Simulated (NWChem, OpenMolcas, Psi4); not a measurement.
# The cost of calculations on C3H6O2

C3H6O2 (SMILES CCOC=O) has 11 atoms, and is taken here as neutral and with spin multiplicity 3, which need not be its ground state. A run at the CCSD/6-31G* level (82 basis functions) needed 74 s in Psi4, on 1 thread of an Intel Xeon Platinum 8488C (Sapphire Rapids).

Neighbour distances: C–O 1.20 to 1.44 Å, C–C 1.51 Å, C–H 1.09 to 1.10 Å. Single points, run with Psi4 1.11. Settings: 6-31G* (82 functions); unrestricted.

| Method | Energy (hartree) | Correlation energy (hartree) | Dipole (D) | Wall time | Hardware | Notes |
| --- | --- | --- | --- | --- | --- | --- |
| PBE | −267.85375 | – | 1.42 | 2.0 min | 1 thread, Intel Xeon at 2.5 GHz (Skylake/Cascade Lake) | also forces |
| r²SCAN | −268.02677 | – | 1.12 | 5.1 min | 1 thread, Intel Xeon at 2.5 GHz (Skylake/Cascade Lake) | also forces |
| HF | −266.65766 | – | 0.95 | 3.0 s | 1 thread, Intel Xeon Platinum 8488C (Sapphire Rapids) |  |
| B3LYP | −268.17519 | – | 1.06 | 52 s | 1 thread, Intel Xeon Platinum 8488C (Sapphire Rapids) | also forces |
| HSE06 | −267.89795 | – | 1.02 | 1.8 min | 1 thread, Intel Xeon Platinum 8488C (Sapphire Rapids) | also forces |
| PBE0 | −267.87458 | – | 1.02 | 37 s | 1 thread, Intel Xeon 6975P-C (Granite Rapids) | also forces |
| DSD-PBEP86 | −267.60234 | – | – | 1.8 min | 1 thread, AMD EPYC 7R13 (Zen 3) | 5 frozen orbitals; density fitting for correlation |
| MP2 | −267.32794 | −0.67027 | – | 5.1 s | 1 thread, Intel Xeon Platinum 8488C (Sapphire Rapids) | 5 frozen orbitals |
| MP3 | −267.36673 | −0.70906 | – | 23 s | 1 thread, AMD EPYC 7R13 (Zen 3) | 5 frozen orbitals |
| CCSD | −267.38221 | −0.72454 | – | 74 s | 1 thread, Intel Xeon Platinum 8488C (Sapphire Rapids) | 5 frozen orbitals |

At the same numerical settings on the same kind of machine, CCSD took about 15 times as long as MP2. No ratio to MP2 is drawn for MP3, since the runs differ in hardware. MP2 gives 93 % of the correlation energy of CCSD.

The geometry is the same as above. Single points, computed with OpenMolcas 26.06. Settings: 6-31G* (82 functions); unrestricted. Hardware for each run: 1 thread of an Arm Neoverse N1.

| Method | Energy (hartree) | Dipole (D) |
| --- | --- | --- |
| PBE | −267.85375 | 1.42 |
| r²SCAN | −268.02675 | 1.12 |
| HF | −266.65766 | 0.95 |
| PBE0 | −267.87458 | 1.02 |

The geometry is the same as above. Single points, run with NWChem 7.3.0. Settings: 6-31G* (82 functions); unrestricted.

| Method | Energy (hartree) | Correlation energy (hartree) | Hardware | Notes |
| --- | --- | --- | --- | --- |
| HF | −266.65766 | – | 1 thread, Intel Xeon Platinum 8488C (Sapphire Rapids) |  |
| CAM-B3LYP | −268.05558 | – | 1 thread, Intel Xeon 6975P-C (Granite Rapids) |  |
| B2PLYP | −267.88702 | – | 1 thread, Intel Xeon 6975P-C (Granite Rapids) | 5 frozen orbitals |
| MP2 | −267.32794 | −0.67027 | 1 thread, Intel Xeon Platinum 8488C (Sapphire Rapids) | 5 frozen orbitals |
| MP3 | −267.36673 | −0.70906 | 1 thread, AMD EPYC 9R45 (Zen 5) | 5 frozen orbitals |
| CCSD | −267.38221 | −0.72454 | 1 thread, Intel Xeon Platinum 8259CL (Cascade Lake) | 5 frozen orbitals |

MP2 gives 93 % of the correlation energy of CCSD.

The CCSD (Psi4) run was launched with `python c3h6o2_ase.py`.

Times are wall-clock times, each measured once on a shared host, where other jobs can slow it. The results hold for the settings shown, and need not be converged.
